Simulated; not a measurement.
# Timings for W27CH4O: PBE, r²SCAN and more

The system is a slab of composition W27CH4O. A run at the r²SCAN+rVV10 level (33 atoms, 3×3×1 k mesh) finished in 2.3 min, on 8 threads of an Intel Xeon Platinum 8488C (Sapphire Rapids).

Cell: 33 atoms, edges of 9.480, 8.210 and 20.969 Å, angles of 90°, 90° and 54.7°. Single points with forces, run with an electronic-structure code. Settings: a 3×3×1 k mesh; no spin polarisation. Each one ran with 8 threads of an Intel Xeon Platinum 8488C (Sapphire Rapids).

| Method | Basis | Gap (eV) | Largest force (eV/Å) | Wall time |
| --- | --- | --- | --- | --- |
| PBE-D3(BJ) | PAW, 420 eV | none | 0.647 | 29 s |
| revPBE-D3(BJ) | PAW, 420 eV | none | 0.633 | 23 s |
| r²SCAN+rVV10 | PAW, 500 eV | none | 0.792 | 2.3 min |

No ratio to PBE-D3(BJ) is drawn for r²SCAN+rVV10, since the runs differ in settings. The forces show that the atoms are well away from equilibrium.

The r²SCAN+rVV10 run was launched with `dft run input.yaml --threads 8 --pin off --max-ram 15360MiB --backend cpu --events-out ev --progress --plain --runs-dir out`.

Each time is the wall time of a single run on a shared host, where other jobs can slow it. The program was a development build of December 2026, and later builds may differ in speed. Results belong to these settings; their convergence is not shown here.
